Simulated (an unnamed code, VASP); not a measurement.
# Ag3Cd at 2 levels of theory: results, times and hardware

The system is a crystal of composition Ag3Cd. A run at the r²SCAN level (4 atoms, 7×7×7 k mesh) finished in 48 s in VASP, with 1 MPI rank on an Intel Xeon 6975P-C (Granite Rapids).

Cell: 4 atoms, space group Pm-3m, edges of 4.159 Å, angles of 90°, 17.99 Å³ per atom. Single points, run with VASP 6.6.1. Settings: a 7×7×7 k mesh; no spin polarisation.
- RPBE (plane waves to 500 eV with PAW (Ag, Cd)): 26 s with 1 MPI rank on an AMD EPYC 7R13 (Zen 3); no gap, pressure 6.7 GPa
- r²SCAN (plane waves to 520 eV with PAW (Ag, Cd)): 48 s with 1 MPI rank on an Intel Xeon 6975P-C (Granite Rapids); no gap, pressure 0.0 GPa

No ratio is drawn from the two times, since the runs differ in hardware and settings. The time of r²SCAN includes a first step with PBE, which took 11 s. A busy host probably lengthened the run of RPBE.

Starting cell: 4 atoms, space group Pm-3m, edges of 4.146 Å, angles of 90°, 17.82 Å³ per atom. Relaxation of cell and atoms, computed with the unnamed code. Settings: plane waves to 500 eV with PAW; a 12×12×12 k mesh; no spin polarisation; r²SCAN. Result: relaxed volume 17.92 Å³/atom, no gap.

Each step of the r²SCAN (VASP) run was launched with `mpirun -np 1 vasp_std > vasp.out`.

Each time is the wall time of a single run on a host shared with other jobs, which makes it rough. Results belong to these settings; their convergence is not shown here.
